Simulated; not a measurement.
What PBE and CCSD(T) cost for Cs2Br3

Cs2Br3 has 5 atoms, and is taken here with a charge of −1 and with spin multiplicity 1. A run at the CCSD(T)/def2-SVPD level (177 basis functions) took 3.1 min, on 4 threads of an Intel Xeon at 2.5 GHz, building on an earlier run. Every run below took under five minutes.

Neighbour distances: Cs–Cs 4.78 Å, Cs–Br 3.33 to 3.67 Å. Single points, run with an electronic-structure code. Settings: no search from other starts; core potential; started from an earlier run. Each one ran with 4 threads of an Intel Xeon at 2.5 GHz.

Method     Basis                       Energy (hartree)  Correlation energy (hartree)  HOMO–LUMO gap (eV)  Wall time  Notes
PBE-D4     def2-TZVPD (235 functions)  −7761.98408       –                             2.10                12 s       also forces
r²SCAN-D4  def2-TZVPD (235 functions)  −7763.11570       –                             2.85                14 s
HF         def2-TZVPD (235 functions)  −7757.31928       –                             6.90                11 s
B3LYP-D4   def2-TZVPD (235 functions)  −7763.24590       –                             3.17                18 s
PBE0-D4    def2-TZVPD (235 functions)  −7762.24395       –                             3.61                17 s
ωB97X-V    def2-TZVPD (235 functions)  −7762.41242       –                             6.57                34 s
MP2        def2-TZVPD (235 functions)  −7758.38542       −1.06602                      –                   14 s       27 frozen orbitals
CCSD(T)    def2-SVPD (177 functions)   −7757.23733       −0.84924                      –                   3.1 min    27 frozen orbitals

No ratio to PBE-D4/def2-TZVPD is drawn for the higher levels, since the runs differ in settings.

The CCSD(T)/def2-SVPD run was launched with:
    dft run in.yaml --threads 4 --pin off --events-out ev --progress --plain --max-ram 4787MiB

Times are wall-clock times, each measured once on a host shared with other jobs, which makes it rough. The times of the program are those of a development build of December 2026. Results belong to these settings; their convergence is not shown here.
